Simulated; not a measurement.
How long does HSE06 take for Ca5Mg11O16?

The system is a periodic cell of composition Ca5Mg11O16. A run at the HSE06 level (64 atoms, 1×1×1 k mesh) needed 23 s, on one NVIDIA GB300 GPU and 8 threads of an Arm Neoverse V2.

Cell: 64 atoms, space group P1, edges of 8.838 Å, angles of 90°, 10.79 Å³ per atom. Single points with forces, populations and analysis of states, run with an electronic-structure code. Settings: a 1×1×1 k mesh; no spin polarisation. Each one ran with one NVIDIA GB300 GPU and 8 threads of an Arm Neoverse V2.

Method  Basis        Gap (eV)  Largest force (eV/Å)  Wall time
r²SCAN  PAW, 500 eV  4.96      0.179                 5.9 s
HSE06   PAW, 420 eV  5.85      0.164                 23 s

No cost ratio is given, since the runs differ in settings.

The HSE06 run was launched with:
    dft run in.yaml --threads 8 --pin off --max-ram 76000MiB --runs-dir r --events-out ev --progress --plain --backend cuda --devices 0,

Times are wall-clock times, each measured once on a shared host, where other jobs can slow it. Other jobs may have used the GPU too. The program was a development build of December 2026, and later builds may differ in speed. Gaps are read on the k mesh, which can miss the band edges. The 1×1×1 mesh is coarse, and a denser one would cost more. Results belong to these settings; their convergence is not shown here.
